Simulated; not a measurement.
# Timings for Ge4Si4H16: PBE, PBE0 and more

Ge4Si4H16 has 24 atoms, and is taken here with a charge of −1 and with spin multiplicity 2. A run at the PBE0-D4/def2-SVP level (280 basis functions) needed 55 s, on 4 threads of an Arm Neoverse V1. Every run below took under five minutes.

Neighbour distances include: Ge–Ge 2.43 Å, Ge–Si 2.38 to 2.39 Å, Si–Si 2.34 Å, Ge–H 1.54 Å. Single points, computed with an electronic-structure code. Settings: def2-SVP (280 functions); unrestricted; no search from other starts. Hardware for each run: 4 threads of an Arm Neoverse V1.
- PBE-D4 (started from an earlier run): 23 s; energy −9472.37235 hartree
- B97M-V (started from an earlier run): 1.7 min; energy −9472.40041 hartree
- PBE0-D4: 55 s; energy −9472.72419 hartree

No ratio to PBE-D4 is drawn for B97M-V or PBE0-D4, because of different settings or a start from an earlier run. The highest filled level lies above zero in at least one run, where the extra charge is then held only by the finite basis.

The PBE0-D4 run was launched with `dft run in.yaml --threads 4 --pin off --events-out ev --progress --plain --max-ram 6963MiB`.

Times are wall-clock times, each measured once on a shared host, where other jobs can slow it. The times of the program are those of a development build of December 2026. The results hold for the settings shown, and need not be converged.
